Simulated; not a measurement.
# What r²SCAN and CCSD(T) cost for C5H9NO2

C5H9NO2 (SMILES C=COCC=C(N)O) has 17 atoms, and is taken here as neutral and with spin multiplicity 1. A run at the CCSD(T)/def2-SVP level (157 basis functions) needed 88 s, on 2 threads of an Intel Xeon at 2.7 GHz. Every run below took under five minutes.

Neighbour distances include: C–O 1.35 to 1.45 Å, C–N 1.38 Å, C–C 1.34 to 1.49 Å, O–H 0.97 Å. Single points, computed with an electronic-structure code. Each one ran with 2 threads of an Intel Xeon at 2.7 GHz.

| Method | Basis | Energy (hartree) | Correlation energy (hartree) | Wall time | Notes |
| --- | --- | --- | --- | --- | --- |
| MP2 | def2-TZVPP (374 functions) | −400.36203 | −1.49971 | 21 s | 8 frozen orbitals |
| CCSD(T) | def2-SVP (157 functions) | −399.70958 | −1.31000 | 88 s | 8 frozen orbitals |

No cost ratio is given, since the runs differ in settings.

Another geometry was used too. Neighbour distances include: C–O 1.35 to 1.42 Å, C–N 1.40 Å, C–C 1.32 to 1.49 Å, O–H 0.96 Å. Single point, computed with an electronic-structure code. Settings: def2-SVP (157 functions); no search from other starts. r²SCAN-D4 took 2.8 s on 2 threads of an Intel Xeon at 2.7 GHz. Result: energy −400.57177 hartree, HOMO–LUMO gap 5.62 eV.

The CCSD(T)/def2-SVP run was launched with `dft run input.yaml --threads 2 --pin off --max-ram 5220MiB --events-out events.jsonl --progress --plain --runs-dir runs`.

Times are wall-clock times, each measured once on a host shared with other jobs, which makes it rough. The program was a development build of December 2026, and later builds may differ in speed. Unless noted, its times include a search for a lower state from other starts. The results hold for the settings shown, and need not be converged.
